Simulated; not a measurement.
# The cost of calculations on Mg7Ga16SnO31

The system is a supercell of composition Mg7Ga16SnO31. A run at the HSE06 level (55 atoms, 1×1×1 shifted k mesh) finished in 3.6 min, on 7 threads of an Arm Neoverse V2. Every run below took under five minutes.

Cell: 55 atoms, edges of 8.360 Å, angles of 90°, 10.62 Å³ per atom. Single point with forces, populations and analysis of states, run with an electronic-structure code. Settings: plane waves to 420 eV with PAW; a 1×1×1 shifted k mesh; no spin polarisation; symmetry off. HSE06 took 3.6 min on 7 threads of an Arm Neoverse V2. Result: gap 2.34 eV, largest force 0.290 eV/Å.

Starting cell: 55 atoms, edges of 8.360 Å, angles of 90°, 10.62 Å³ per atom. Its atoms' positions may differ from those above. Relaxation of the atoms, run with an electronic-structure code. Further output: populations. Settings: plane waves to 420 eV with PAW; a 1×1×1 shifted k mesh; no spin polarisation; symmetry off. PBEsol took 33 s on 7 threads of an Arm Neoverse V2. Result: gap 1.61 eV.

The HSE06 run was launched with `dft run in.yaml --threads 7 --pin off --max-ram 13300MiB --runs-dir r --events-out ev --progress --plain`.

Each time is the wall time of a single run on a shared host, where other jobs can slow it. The times of the program are those of a development build of December 2026. Gaps lie between the cell's highest filled and lowest empty level on the k mesh. The 1×1×1 mesh is coarse, and a denser one would cost more. Results belong to these settings; their convergence is not shown here.
